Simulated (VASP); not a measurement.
# The cost of calculations on C

The system is a crystal of composition C. A relaxation of cell and atoms at the r²SCAN level (8 atoms, 4×4×4 k mesh) needed 5.6 min in VASP, with 1 MPI rank on an Intel Xeon Platinum 8259CL (Cascade Lake). Every run below took under ten minutes.

Starting cell: 8 atoms, space group Pm-3n, edges of 4.455 Å, angles of 90°, 11.06 Å³ per atom. Relaxations of cell and atoms, run with VASP 6.6.1. Settings: plane waves to 600 eV with PAW (C); a 4×4×4 k mesh; no spin polarisation. Each one ran with 1 MPI rank on an Intel Xeon Platinum 8259CL (Cascade Lake).

| Method | Relaxed volume (Å³/atom) | Gap (eV) | Wall time |
| --- | --- | --- | --- |
| PBE | 7.18 | none | 99 s |
| r²SCAN | 7.32 | none | 5.6 min |

No cost ratio is given, since the runs differ in settings. The cell relaxes to 7.32 Å³ per atom with r²SCAN, against 7.18 with PBE. The time of r²SCAN includes a first step with PBE, which took 20 s.

Each step of the r²SCAN run was launched with `mpirun -np 1 vasp_std > vasp.out`.

Each time is the wall time of a single run on a host shared with other jobs, which makes it rough. The results hold for the settings shown, and need not be converged.
